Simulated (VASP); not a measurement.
# What PBE and r²SCAN cost for NaZr2RuF11

The system is a crystal of composition NaZr2RuF11. A run at the r²SCAN level (15 atoms, 5×5×4 k mesh) finished in 45 min in VASP, with 1 MPI rank on an AMD EPYC (Zen 5).

Cell: 15 atoms, space group C2/m, edges of 5.724, 5.724 and 7.861 Å, angles of 69.2°, 69.2° and 73.1°, 14.73 Å³ per atom. Single point with forces and stress, run with VASP 6.6.1. Settings: plane waves to 600 eV with PAW (F, Na_pv, Ru_pv, Zr_sv); a 5×5×4 k mesh; no spin polarisation. PBE took 11 min with 1 MPI rank on an AMD EPYC (Zen 5). Result: gap 1.40 eV, pressure 1.0 GPa, largest force 0.360 eV/Å.

Another cell: 15 atoms, space group C2/m, edges of 5.671, 5.671 and 7.750 Å, angles of 69.2°, 69.2° and 73.1°, 14.27 Å³ per atom. Single point with forces, stress and fields on a grid, run with VASP 6.6.1. Settings: plane waves to 660 eV with PAW (F, Na_pv, Ru_pv, Zr_sv); a 5×5×4 k mesh; no spin polarisation. r²SCAN took 45 min with 1 MPI rank on an AMD EPYC (Zen 5). Result: gap 2.10 eV, pressure 3.0 GPa, largest force 0.722 eV/Å.

The forces show that the atoms are well away from equilibrium. The time of r²SCAN includes a first step with PBE, which took 12 min.

Each step of the r²SCAN run was launched with `mpirun -np 1 vasp_std > vasp.out`.

Each time is the wall time of a single run on a shared host, where other jobs can slow it. Gaps are read on the k mesh, which can miss the band edges. The results hold for the settings shown, and need not be converged.
